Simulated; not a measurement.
# Cu2GaAlSe2S2 at 4 levels of theory: results, times and hardware

The system is a crystal of composition Cu2GaAlSe2S2. A run at the HSE06 level (8 atoms, 4×4×4 k mesh) finished in 12 min, on 4 threads of an Intel Xeon at 2.5 GHz (Skylake/Cascade Lake).

Cell: 8 atoms, space group C2, edges of 6.629, 6.629 and 5.462 Å, angles of 114.3°, 114.3° and 108.9°, 20.03 Å³ per atom. Single points with forces, stress and bands on a path, run with an electronic-structure code. Settings: no spin polarisation. Hardware for each run: 4 threads of an Intel Xeon at 2.5 GHz (Skylake/Cascade Lake).

| Method | Basis | k mesh | Gap (eV) | Pressure (GPa) | Largest force (eV/Å) | Wall time | Notes |
| --- | --- | --- | --- | --- | --- | --- | --- |
| PBE | PAW, 420 eV | 6×6×6 | 0.92 | 2.3 | 0.169 | 51 s | also fields on a grid |
| r²SCAN | PAW, 500 eV | 6×6×6 | 1.34 | 0.0 | 0.004 | 1.7 min | also fields on a grid |
| HSE06 | PAW, 420 eV | 4×4×4 | 2.18 | 1.0 | 0.282 | 12 min |  |
| PBE0 | PAW, 420 eV | 4×4×4 | 2.84 | 0.9 | 0.294 | 11 min | also fields on a grid |

No ratio to PBE is drawn for r²SCAN, HSE06 or PBE0, since the runs differ in settings.

Starting cell: 8 atoms, space group C2, edges of 6.699, 6.699 and 5.510 Å, angles of 114.3°, 114.3° and 109.1°, 20.62 Å³ per atom. Relaxation of cell and atoms, computed with an electronic-structure code. Settings: plane waves to 500 eV with PAW; a 6×6×6 k mesh; no spin polarisation. r²SCAN took 4.9 min on 4 threads of an Intel Xeon at 2.5 GHz (Skylake/Cascade Lake). Result: relaxed volume 20.03 Å³/atom, gap 1.34 eV.

The HSE06 run was launched with `dft run input.yaml --threads 4 --pin off --max-ram 5529MiB --backend cpu --events-out ev --progress --plain --runs-dir out`.

Times are wall-clock times, each measured once on a host shared with other jobs, which makes it rough. The times of the program are those of a development build of December 2026. Gaps are read on the k mesh, which can miss the band edges. The results hold for the settings shown, and need not be converged.
